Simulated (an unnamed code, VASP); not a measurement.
# ZnBr2: results and run times by method

The system is a crystal of composition ZnBr2. A relaxation of cell and atoms at the r²SCAN+rVV10 level (6 atoms, 6×6×6 k mesh) finished in 61 s in the unnamed code, on 2 threads of an AMD EPYC 7R43 (Zen 3).

Starting cell: 6 atoms, space group I4_1/amd, edges of 6.453 Å, angles of 129.6°, 129.6° and 74°, 25.92 Å³ per atom. Relaxation of cell and atoms, run with the unnamed code. Settings: plane waves to 500 eV with PAW; a 6×6×6 k mesh; no spin polarisation. r²SCAN+rVV10 took 61 s on 2 threads of an AMD EPYC 7R43 (Zen 3). Result: relaxed volume 25.77 Å³/atom, gap 3.40 eV.

The cell is the same as at the start above. Single point with forces and stress, run with VASP 6.6.1. Settings: plane waves to 500 eV with PAW (Br, Zn); a 6×6×6 k mesh; no spin polarisation; PBEsol. Result: gap 2.82 eV, pressure 0.1 GPa, largest force 0.024 eV/Å.

The r²SCAN+rVV10 run was launched with `dft run input.yaml --threads 2 --pin off --max-ram 2211MiB --backend cpu --events-out ev --progress --plain --runs-dir out`.

Each time is the wall time of a single run on a shared host, where other jobs can slow it. The times of the unnamed code are those of a development build of December 2026. Gaps are read on the k mesh, which can miss the band edges. The results hold for the settings shown, and need not be converged.
